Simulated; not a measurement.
# Ga29B3As32: results and run times by method

The system is a periodic cell of composition Ga29B3As32. A run at the HSE06 level (64 atoms, 1×1×1 k mesh) took 31 s, on one NVIDIA GB200 GPU and 8 threads of an Arm Neoverse V2.

Cell: 64 atoms, space group P1, edges of 11.149 Å, angles of 90°, 21.65 Å³ per atom. Single point with forces, populations and analysis of states, run with an electronic-structure code. Settings: plane waves to 420 eV with PAW; a 1×1×1 k mesh; no spin polarisation. HSE06 took 31 s on one NVIDIA GB200 GPU and 8 threads of an Arm Neoverse V2. Result: gap 1.42 eV, largest force 0.154 eV/Å.

Starting cell: 64 atoms, space group P1, edges of 11.159 Å, angles of 90°, 21.71 Å³ per atom. Relaxation of the atoms and part of the cell, run with an electronic-structure code. Further output: populations. Settings: plane waves to 420 eV with PAW; a 1×1×1 shifted k mesh; no spin polarisation; symmetry off. PBEsol took 7.9 s on one NVIDIA GB200 GPU and 8 threads of an Arm Neoverse V2. Result: relaxed volume 21.65 Å³/atom, gap 1.14 eV.

The HSE06 run was launched with `dft run in.yaml --threads 8 --pin off --max-ram 118750MiB --runs-dir r --events-out ev --progress --plain --backend cuda --devices 0, --max-vram 170GiB`.

Each time is the wall time of a single run on a host shared with other jobs, which makes it rough. Other jobs may have used the GPU too. The times of the program are those of a development build of December 2026. Gaps are read on the k mesh, which can miss the band edges. The results hold for the settings shown, and need not be converged.
